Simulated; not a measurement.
# How long does CCSD(T) take for C2H3AlFNO?

C2H3AlFNO (SMILES FC1=C[NH][AlH][O]1) has 9 atoms, and is taken here as neutral and with spin multiplicity 1. A run at the CCSD(T)/def2-TZVPP level (239 basis functions) took 2.3 min, on 4 threads of a virtual AMD Turin.

Neighbour distances include: Al–O 1.75 Å, Al–N 1.78 Å, C–F 1.33 Å, C–O 1.33 Å. Single points, computed with an electronic-structure code. Each run used 4 threads of a virtual AMD Turin.

| Method | Basis | Energy (hartree) | Correlation energy (hartree) | HOMO–LUMO gap (eV) | Dipole (D) | Wall time | Notes |
| --- | --- | --- | --- | --- | --- | --- | --- |
| LDA | def2-TZVPP (239 functions) | −547.09967 | – | 3.07 | – | 1.9 s |  |
| revPBE-D4 | def2-TZVPP (239 functions) | −550.32242 | – | 3.06 | – | 2.8 s |  |
| B97M-V | def2-TZVPP (239 functions) | −550.32953 | – | 3.32 | – | 8.0 s |  |
| r²SCAN-D4 | def2-TZVPP (239 functions) | −550.27651 | – | 3.45 | 3.07 | 5.5 s | also forces |
| HSE06-D4 | def2-TZVPP (239 functions) | −549.99293 | – | 4.05 | – | 4.3 s |  |
| LC-ωPBE | def2-TZVPP (239 functions) | −550.17540 | – | 9.36 | – | 4.0 s |  |
| PBE0-D4 | def2-TZVPP (239 functions) | −550.01330 | – | 4.81 | – | 3.9 s |  |
| B2PLYP | def2-TZVPP (239 functions) | −550.12726 | – | – | – | 8.0 s | 10 frozen orbitals |
| MP2 | def2-QZVPP (445 functions) | −549.50463 | −1.15118 | – | – | 23 s | 10 frozen orbitals |
| RPA@PBE | def2-TZVPP (239 functions) | −549.91380 | −1.65489 | – | – | 7.0 s | 10 frozen orbitals |
| CCSD(T) | def2-TZVPP (239 functions) | −549.46177 | −1.12959 | – | – | 2.3 min | 10 frozen orbitals |

With matching settings and hardware, B2PLYP/def2-TZVPP took about 4.2 times as long as LDA/def2-TZVPP, RPA@PBE/def2-TZVPP about 3.6 times and CCSD(T)/def2-TZVPP about 72 times. No ratio to LDA/def2-TZVPP is drawn for r²SCAN-D4/def2-TZVPP or MP2/def2-QZVPP, since the runs differ in settings.

Times are wall-clock times, each measured once on a host shared with other jobs, which makes it rough. The program was a development build of December 2026, and later builds may differ in speed. Unless noted, its times include a search for a lower state from other starts. Results belong to these settings; their convergence is not shown here.
